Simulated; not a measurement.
# What PBE and r²SCAN cost for LaNi3Cu2

The system is a crystal of composition LaNi3Cu2. A relaxation of cell and atoms at the r²SCAN level (6 atoms, 9×9×8 k mesh) needed 31 s, on 8 threads of an Arm Neoverse V2. Every run below took under a minute.

Starting cell: 6 atoms, space group P6/mmm, edges of 5.058, 5.058 and 3.941 Å, angles of 90°, 90° and 120°, 14.55 Å³ per atom. Relaxations of cell and atoms, computed with an electronic-structure code. Settings: a 9×9×8 k mesh; no spin polarisation.
- PBE (plane waves to 420 eV with PAW): 16 s on 8 threads of an Arm Neoverse V1; relaxed volume 14.91 Å³/atom, no gap
- PBEsol (plane waves to 420 eV with PAW): 18 s on 8 threads of an Arm Neoverse V1; relaxed volume 14.15 Å³/atom, no gap
- r²SCAN (plane waves to 500 eV with PAW): 31 s on 8 threads of an Arm Neoverse V2; relaxed volume 14.45 Å³/atom, no gap

No ratio to PBE is drawn for r²SCAN, since the runs differ in hardware and settings.

The r²SCAN run was launched with `dft run input.yaml --threads 8 --pin off --max-ram 14336MiB --backend cpu --events-out ev --progress --plain --runs-dir out`.

Each time is the wall time of a single run on a shared host, where other jobs can slow it. The times of the program are those of a development build of December 2026. The results hold for the settings shown, and need not be converged.
